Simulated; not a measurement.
# What PBE and PBE0 cost for Sr4Te4

Sr4Te4 has 8 atoms, and is taken here with a charge of +1 and with spin multiplicity 2. A run at the PBE0-D4/def2-TZVP level (332 basis functions) took 1.9 min, on 4 threads of an Arm Neoverse N1, building on an earlier run. Every run below took under five minutes.

Neighbour distances: Sr–Te 3.17 to 3.18 Å, Sr–Sr 4.29 to 4.40 Å. Single points, run with an electronic-structure code. Settings: def2-TZVP (332 functions); unrestricted; no search from other starts; core potential; started from an earlier run. Hardware for each run: 4 threads of an Arm Neoverse N1.
- PBE-D4 (also forces): 71 s; energy −1195.28514 hartree
- r²SCAN-D4: 2.2 min; energy −1195.79476 hartree
- PBE0-D4: 1.9 min; energy −1195.34006 hartree

No ratio to PBE-D4 is drawn for r²SCAN-D4 or PBE0-D4, since the runs differ in settings.

The PBE0-D4 run was launched with `dft run in.yaml --threads 4 --pin off --events-out ev --progress --plain --max-ram 6963MiB`.

Each time is the wall time of a single run on a host shared with other jobs, which makes it rough. The times of the program are those of a development build of December 2026. Results belong to these settings; their convergence is not shown here.
